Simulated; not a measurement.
What PBE and r²SCAN cost for KSb4F13

The system is a crystal of composition KSb4F13. A run at the r²SCAN level (18 atoms, 5×5×5 k mesh) needed 54 s, on 1 thread of an Intel Xeon Platinum 8488C (Sapphire Rapids).

Cell: 18 atoms, space group I4/m, edges of 7.827 Å, angles of 98.3°, 98.3° and 135.3°, 17.33 Å³ per atom. Single points with forces, stress, populations and field gradients, computed with an electronic-structure code. Settings: a 5×5×5 k mesh; no spin polarisation. Hardware for each run: 1 thread of an Intel Xeon Platinum 8488C (Sapphire Rapids).

Method  Basis        Gap (eV)  Pressure (GPa)  Largest force (eV/Å)  Wall time
PBE     PAW, 420 eV  4.83      0.5             0.036                 29 s
r²SCAN  PAW, 500 eV  5.27      −3.3            0.797                 54 s

No cost ratio is given, since the runs differ in settings.

The r²SCAN run was launched with:
    dft run input.yaml --threads 1 --pin off --max-ram 2560MiB --backend cpu --events-out ev --progress --plain --runs-dir out

Each time is the wall time of a single run on a host shared with other jobs, which makes it rough. The program was a development build of December 2026, and later builds may differ in speed. Gaps are read on the k mesh, which can miss the band edges. The results hold for the settings shown, and need not be converged.
